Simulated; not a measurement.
# The cost of calculations on C5H5BrCl2

C5H5BrCl2 (SMILES ClCC1=CC(Br)C1Cl) has 13 atoms, and is taken here as neutral and with spin multiplicity 1. A run at the CCSD(T)/def2-SVP level (163 basis functions) finished in 67 s, on 4 threads of an Arm Neoverse V1.

Neighbour distances: C–Br 1.97 Å, C–Cl 1.80 to 1.81 Å, C–C 1.35 to 1.56 Å, C–H 1.09 to 1.10 Å. Single points, run with an electronic-structure code. Each run used 4 threads of an Arm Neoverse V1.
- MP2 (def2-TZVPP, 357 functions; 24 frozen orbitals): 17 s; energy −3685.17166 hartree, correlation energy −1.46456 hartree
- CCSD(T) (def2-SVP, 163 functions; 24 frozen orbitals): 67 s; energy −3684.12777 hartree, correlation energy −1.26708 hartree

No ratio is drawn from the two times, since the runs differ in settings.

Another geometry was used too. Neighbour distances: C–Br 1.95 Å, C–Cl 1.78 to 1.80 Å, C–C 1.34 to 1.55 Å, C–H 1.07 to 1.09 Å. Single point, run with an electronic-structure code. Settings: def2-SVP (163 functions); no search from other starts. r²SCAN-D4 took 2.7 s on 4 threads of an Arm Neoverse V1. Result: energy −3687.12815 hartree.

The CCSD(T)/def2-SVP run was launched with `dft run input.yaml --threads 4 --pin off --max-ram 7830MiB --events-out events.jsonl --progress --plain --runs-dir runs`.

Times are wall-clock times, each measured once on a host shared with other jobs, which makes it rough. The times of the program are those of a development build of December 2026. Unless noted, its times include a search for a lower state from other starts. The results hold for the settings shown, and need not be converged.
